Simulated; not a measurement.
# CH4ClGaSi: results and run times by method

CH4ClGaSi (SMILES Cl[SiH2][CH2][Ga]) has 8 atoms, and is taken here as neutral and with spin multiplicity 1. A run at the CCSD(T)/def2-SVP level (102 basis functions) took 5.4 s, on 2 threads of an Arm Neoverse V2. Every run below took under ten seconds.

Neighbour distances include: Ga–C 2.10 Å, Si–Cl 2.11 Å, Si–C 1.86 Å, Si–H 1.50 Å. Single points, run with an electronic-structure code. Hardware for each run: 2 threads of an Arm Neoverse V2.

| Method | Basis | Energy (hartree) | Correlation energy (hartree) | HOMO–LUMO gap (eV) | Dipole (D) | Wall time | Notes |
| --- | --- | --- | --- | --- | --- | --- | --- |
| PBE0 | def2-TZVPD (216 functions) | −2714.56375 | – | 4.37 | 2.88 | 7.5 s | also forces |
| MP2 | def2-TZVPP (219 functions) | −2712.65240 | −0.68655 | – | – | 4.5 s | 20 frozen orbitals |
| CCSD(T) | def2-SVP (102 functions) | −2712.03011 | −0.61934 | – | – | 5.4 s | 20 frozen orbitals |

No ratio to PBE0/def2-TZVPD is drawn for MP2/def2-TZVPP or CCSD(T)/def2-SVP, since the runs differ in settings.

Another geometry was used too. Neighbour distances include: Ga–C 2.17 Å, Si–Cl 2.05 Å, Si–C 1.88 Å, Si–H 1.47 Å. Single point, run with an electronic-structure code. Settings: def2-SVP (102 functions); no search from other starts. r²SCAN-D4 took 1.8 s on 2 threads of an Arm Neoverse V2. Result: energy −2714.49447 hartree.

The CCSD(T)/def2-SVP run was launched with `dft run input.yaml --threads 2 --pin off --max-ram 4350MiB --events-out events.jsonl --progress --plain --runs-dir runs`.

Times are wall-clock times, each measured once on a host shared with other jobs, which makes it rough. The program was a development build of December 2026, and later builds may differ in speed. Unless noted, its times include a search for a lower state from other starts. Results belong to these settings; their convergence is not shown here.
